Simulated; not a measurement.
# GaN2H6OBr at 2 levels of theory: results, times and hardware

GaN2H6OBr has 11 atoms, and is taken here as neutral and with spin multiplicity 1. A geometry optimisation at the PBE0-D4/def2-SVP level (136 basis functions) needed 1.8 min, on 4 threads of an Arm Neoverse V2. Every run below took under five minutes.

Neighbour distances at the start include: Ga–O 1.80 Å, Ga–N 1.81 Å, Br–H 1.50 Å, O–H 0.96 Å. No bond of normal length joins GaN2H5O and HBr, which come within 2.20 Å. Geometry optimisation, run with an electronic-structure code. Settings: def2-SVP (136 functions). PBE0-D4 took 1.8 min on 4 threads of an Arm Neoverse V2. Result: energy −4686.01818 hartree, dipole 2.00 D.

Neighbour distances at the start include: Ga–O 1.77 Å, Ga–N 1.81 to 1.89 Å, Br–H 1.49 Å, O–H 0.94 Å. No bond of normal length joins GaN2H5O and HBr, which come within 2.25 Å. Geometry optimisation, computed with an electronic-structure code. Settings: def2-SVP (136 functions). HF took 11 s on 4 threads of an AMD EPYC 9R45 (Zen 5). Result: energy −4682.29243 hartree, dipole 3.78 D.

The PBE0-D4 run was launched with `dft run input.yaml --threads 4 --pin off --max-ram 5120MiB --backend cpu --events-out ev --progress --plain --runs-dir out`.

Each time is the wall time of a single run on a shared host, where other jobs can slow it. The times of the program are those of a development build of December 2026. Unless noted, its times include a search for a lower state from other starts. The results hold for the settings shown, and need not be converged.
